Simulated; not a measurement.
How long does B3LYP take for LiSi2H4?

LiSi2H4 has 7 atoms, and is taken here as neutral and with spin multiplicity 2. A run at the B3LYP-D4/def2-TZVPP level (159 basis functions) took 31 s, on 2 threads of an Arm Neoverse V2.

Neighbour distances: Li–Si 2.44 to 2.94 Å, Si–H 1.48 to 1.51 Å, Li–H 1.91 Å. Single points, run with an electronic-structure code. Settings: def2-TZVPP (159 functions); unrestricted. Hardware for each run: 2 threads of an Arm Neoverse V2.

Method     Energy (hartree)  Wall time
PBE-D4     −588.47495        37 s
r²SCAN-D4  −588.74442        2.0 min
B3LYP-D4   −588.86733        31 s
PBE0-D4    −588.53933        35 s
ωB97M-V    −588.72761        2.1 min

No ratio to PBE-D4 is drawn for the higher levels, because of searches for a lower state. ⟨S²⟩ of the unrestricted determinant reaches 1.70, against 0.75 for a pure spin state.

The B3LYP-D4 run was launched with:
    dft run in.yaml --threads 2 --pin off --events-out ev --progress --plain --max-ram 4352MiB

Each time is the wall time of a single run on a shared host, where other jobs can slow it. The times of the program are those of a development build of December 2026. Unless noted, its times include a search for a lower state from other starts. Results belong to these settings; their convergence is not shown here.
